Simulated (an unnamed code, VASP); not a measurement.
# Timings for Ga: PBE and more

The system is a crystal of composition Ga. A run at the B3LYP level (2 atoms, 4×4×5 k mesh) finished in the unnamed code, on 2 threads of an Arm Neoverse V1.

Starting cell: 3 atoms, space group P6/mmm, edges of 5.012, 5.012 and 3.073 Å, angles of 90°, 90° and 120°, 22.28 Å³ per atom. Relaxations of cell and atoms, computed with VASP 6.6.1. Settings: plane waves to 600 eV with PAW (Ga_d); a 6×6×6 k mesh; no spin polarisation.

| Method | Relaxed volume (Å³/atom) | Gap (eV) | Wall time | Hardware |
| --- | --- | --- | --- | --- |
| PBE | 19.18 | none | 2.0 min | 1 MPI rank, Intel Xeon 6975P-C (Granite Rapids) |
| PBEsol | 17.95 | none | 3.2 min | 1 MPI rank, Intel Xeon Platinum 8259CL (Cascade Lake) |
| r²SCAN | 18.24 | none | 7.8 min | 1 MPI rank, AMD EPYC 9R45 (Zen 5) |

No ratio to PBE is drawn for r²SCAN, since the runs differ in hardware. The cell relaxes to 18.24 Å³ per atom with r²SCAN, against 19.18 with PBE. The time of r²SCAN includes a first step with PBE, which took 15 s. A busy host probably lengthened the run of PBE.

Another cell: 2 atoms, space group P6/mmm, edges of 4.449, 4.449 and 2.765 Å, angles of 90°, 90° and 120°, 23.71 Å³ per atom. Single points with forces and stress, computed with the unnamed code. Settings: plane waves to 420 eV with PAW; no spin polarisation.

| Method | k mesh | Gap (eV) | Pressure (GPa) | Hardware | Notes |
| --- | --- | --- | --- | --- | --- |
| PBE | 7×7×10 | none | 0.1 | 1 thread, Intel Xeon at 2.3 GHz |  |
| B3LYP | 4×4×5 | none | 2.6 | 2 threads, Arm Neoverse V1 | also fields on a grid |

The B3LYP run was launched with `dft run input.yaml --threads 2 --pin off --max-ram 5632MiB --backend cpu --events-out ev --progress --plain --runs-dir out`.

Times are wall-clock times, each measured once on a host shared with other jobs, which makes it rough. The 4×4×5 mesh is coarse, and a denser one would cost more. Results belong to these settings; their convergence is not shown here.
